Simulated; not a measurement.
# Timings for HfSi11N16: PBE, HSE06 and more

The system is a supercell of composition HfSi11N16. A run at the HSE06 level (28 atoms, 1×1×1 shifted k mesh) needed 11 s, on 8 threads of an Arm Neoverse V2, building on an earlier run. Every run below took under a minute.

Cell: 28 atoms, edges of 7.663, 7.663 and 5.852 Å, angles of 90°, 90° and 120°, 10.63 Å³ per atom. Single points with forces, computed with an electronic-structure code. Settings: a 1×1×1 shifted k mesh; no spin polarisation. Each run used 8 threads of an Arm Neoverse V2.

| Method | Basis | Gap (eV) | Largest force (eV/Å) | Wall time | Notes |
| --- | --- | --- | --- | --- | --- |
| PBE | PAW (an earlier set), 550 eV | 4.49 | 0.026 | 1.9 s |  |
| r²SCAN | PAW (an earlier set), 500 eV | 5.01 | 0.145 | 2.7 s |  |
| HSE06 | PAW (an earlier set), 420 eV | 5.97 | 0.182 | 11 s | started from an earlier run; also populations and analysis of states |

No ratio to PBE is drawn for r²SCAN or HSE06, since the runs differ in settings.

The HSE06 run was launched with `dft run input.yaml --threads 8 --pin off --max-ram 19783MiB --backend cpu --events-out ev --progress --plain --runs-dir out`.

Each time is the wall time of a single run on a shared host, where other jobs can slow it. The times of the program are those of a development build of December 2026. Gaps lie between the cell's highest filled and lowest empty level on the k mesh. The 1×1×1 mesh is coarse, and a denser one would cost more. The results hold for the settings shown, and need not be converged.
